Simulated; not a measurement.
# CuSb at 3 levels of theory: results, times and hardware

The system is a crystal of composition CuSb. A run at the HSE06 level (4 atoms, 6×6×4 k mesh) took 79 s, on 2 threads of an Arm Neoverse V1. Every run below took under five minutes.

Cell: 4 atoms, space group P6_3/mmc, edges of 4.213, 4.213 and 5.154 Å, angles of 90°, 90° and 120°, 19.81 Å³ per atom. Single points with forces, stress, populations and fields on a grid, computed with an electronic-structure code. Settings: no spin polarisation. Hardware for each run: 2 threads of an Arm Neoverse V1.
- PBE (plane waves to 420 eV with PAW; 10×10×6 mesh; also bands on a path, DOS and Bader charges): 42 s; no gap, pressure 0.0 GPa
- r²SCAN (plane waves to 500 eV with PAW; 10×10×6 mesh): 19 s; no gap, pressure −2.5 GPa
- HSE06 (plane waves to 420 eV with PAW; 6×6×4 mesh): 79 s; no gap, pressure −1.9 GPa

No ratio to PBE is drawn for r²SCAN or HSE06, since the runs differ in settings.

Starting cell: 4 atoms, space group P6_3/mmc, edges of 4.139, 4.139 and 5.012 Å, angles of 90°, 90° and 120°, 18.59 Å³ per atom. Relaxation of cell and atoms, computed with an electronic-structure code. Settings: plane waves to 500 eV with PAW; a 12×12×8 k mesh; no spin polarisation. r²SCAN took 59 s on 1 thread of an AMD EPYC 9R45 (Zen 5). Result: relaxed volume 19.26 Å³/atom, no gap.

The HSE06 run was launched with `dft run input.yaml --threads 2 --pin off --max-ram 2662MiB --backend cpu --events-out ev --progress --plain --runs-dir out`.

Each time is the wall time of a single run on a shared host, where other jobs can slow it. The program was a development build of December 2026, and later builds may differ in speed. Results belong to these settings; their convergence is not shown here.
